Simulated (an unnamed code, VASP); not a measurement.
# PbSe2 at 4 levels of theory: results, times and hardware

The system is a crystal of composition PbSe2. A run at the HSE06 level (3 atoms, 4×4×4 k mesh) finished in 42 min in VASP, with 1 MPI rank on an Intel Xeon.

Cell: 3 atoms, space group R3m, edges of 6.125 Å, angles of 38.2°, 26.28 Å³ per atom. Single points with forces and stress, computed with VASP 6.6.1. Settings: no spin polarisation. Hardware for each run: 1 MPI rank on an Intel Xeon.

| Method | Basis | k mesh | Gap (eV) | Pressure (GPa) | Largest force (eV/Å) | Wall time | Notes |
| --- | --- | --- | --- | --- | --- | --- | --- |
| PBE | PAW (Pb_d, Se), 500 eV | 6×6×6 | none | 2.4 | 0.257 | 1.7 min | also fields on a grid |
| r²SCAN | PAW (Pb_d, Se), 550 eV | 4×4×4 | none | 1.0 | 0.139 | 2.4 min | also fields on a grid |
| HSE06 | PAW (Pb_d, Se), 400 eV | 4×4×4 | none | −0.4 | 0.176 | 42 min |  |

No ratio to PBE is drawn for r²SCAN or HSE06, since the runs differ in settings. The times of r²SCAN and HSE06 include a first step with PBE, which took 37 s and 18 s.

Starting cell: 3 atoms, space group R3m, edges of 6.024 Å, angles of 38.8°, 25.74 Å³ per atom. Relaxation of cell and atoms, computed with the unnamed code. Settings: plane waves to 500 eV with PAW; an 8×8×8 k mesh; no spin polarisation; r²SCAN+rVV10. Result: relaxed volume 26.33 Å³/atom, no gap.

Each step of the HSE06 run was launched with `mpirun -np 1 vasp_std > vasp.out`.

Each time is the wall time of a single run on a shared host, where other jobs can slow it. The 4×4×4 mesh is coarse, and a denser one would cost more. Results belong to these settings; their convergence is not shown here.
